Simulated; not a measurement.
# How long does PBE0 take for C27H11N9S9?

C27H11N9S9 (SMILES c1csc(-c2cnc(-c3cnc(-c4cnc(-c5cnc(-c6cnc(-c7cnc(-c8cnc(-c9cncs9)s8)s7)s6)s5)s4)s3)s2)n1) has 56 atoms, and is taken here as neutral and with spin multiplicity 3, which need not be its ground state. A run at the PBE0-D4/def2-SVP level (721 basis functions) took 44 s, on one NVIDIA H100 GPU and 4 threads of an AMD EPYC 7R13 (Zen 3). Every run below took under a minute.

Neighbour distances: C–S 1.73 to 1.77 Å, C–N 1.31 to 1.37 Å, C–C 1.38 to 1.44 Å, C–H 1.10 Å. Single points, run with an electronic-structure code. Settings: def2-SVP (721 functions); unrestricted; no search from other starts; density fitting. Each one ran with one NVIDIA H100 GPU and 4 threads of an AMD EPYC 7R13 (Zen 3).
- PBE-D4 (started from an earlier run): 17 s; energy −5106.56745 hartree
- PBE0-D4: 44 s; energy −5106.81998 hartree

No ratio is drawn from the two times, since the runs differ in settings.

The PBE0-D4 run was launched with `dft run in.yaml --threads 4 --pin off --events-out ev --progress --plain --max-ram 66560MiB --backend cuda --devices 0, --max-vram 37GiB`.

Each time is the wall time of a single run on a host shared with other jobs, which makes it rough. Other jobs may have used the GPU too. The times of the program are those of a development build of December 2026. The results hold for the settings shown, and need not be converged.
